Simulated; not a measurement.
# The cost of calculations on LiF

The system is a sheet of composition LiF. A run at the HSE06 level (2 atoms, 6×6×1 k mesh) finished in 2.0 min, on 1 thread of an Arm Neoverse V2. Every run below took under five minutes.

Cell: 2 atoms, edges of 2.697, 2.697 and 23.800 Å, angles of 90°. Single points with forces, stress, bands on a path, DOS and populations, run with an electronic-structure code. Settings: no spin polarisation. Each one ran with 1 thread of an Arm Neoverse V2.

| Method | Basis | k mesh | Gap (eV) | Wall time | Notes |
| --- | --- | --- | --- | --- | --- |
| PBE | PAW, 420 eV | 8×8×1 | 6.23 | 21 s | also Bader charges and fields on a grid |
| r²SCAN | PAW, 500 eV | 8×8×1 | 7.10 | 28 s | also Bader charges |
| HSE06 | PAW, 420 eV | 6×6×1 | 8.03 | 2.0 min | also fields on a grid |

No ratio to PBE is drawn for r²SCAN or HSE06, since the runs differ in settings.

The HSE06 run was launched with `dft run input.yaml --threads 1 --pin off --max-ram 2048MiB --backend cpu --events-out ev --progress --plain --runs-dir out`.

Each time is the wall time of a single run on a shared host, where other jobs can slow it. The times of the program are those of a development build of December 2026. Gaps are read on the k mesh, which can miss the band edges. The results hold for the settings shown, and need not be converged.
